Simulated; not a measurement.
# The cost of calculations on CH4Cl2FIn

CH4Cl2FIn has 9 atoms, and is taken here as neutral and with spin multiplicity 1. A geometry optimisation at the BHLYP/def2-SVP level (110 basis functions) needed 55 s, on 2 threads of an Intel Xeon 6975P-C (Granite Rapids). Every run below took under a minute.

Neighbour distances at the start: In–Cl 2.31 Å, In–F 1.92 Å, C–H 1.09 to 1.10 Å. No bond of normal length joins InCl2F and CH4, which come within 2.13 Å. Geometry optimisation, computed with an electronic-structure code. Settings: def2-SVP (110 functions); core potential. BHLYP took 55 s on 2 threads of an Intel Xeon 6975P-C (Granite Rapids). Result: energy −1250.47089 hartree, dipole 1.65 D.

Neighbour distances at the start: In–Cl 2.31 Å, In–F 1.92 Å, C–H 1.10 to 1.11 Å. No bond of normal length joins InCl2F and CH4, which come within 2.13 Å. Geometry optimisation, run with an electronic-structure code. Settings: def2-SVP (110 functions); core potential. CAM-B3LYP-D4 took 46 s on 4 threads of an Arm Neoverse V2. Result: energy −1250.57180 hartree, dipole 1.67 D.

The BHLYP run was launched with `dft run input.yaml --threads 2 --pin off --max-ram 3072MiB --backend cpu --events-out ev --progress --plain --runs-dir out`.

Times are wall-clock times, each measured once on a shared host, where other jobs can slow it. The program was a development build of December 2026, and later builds may differ in speed. Unless noted, its times include a search for a lower state from other starts. The results hold for the settings shown, and need not be converged.
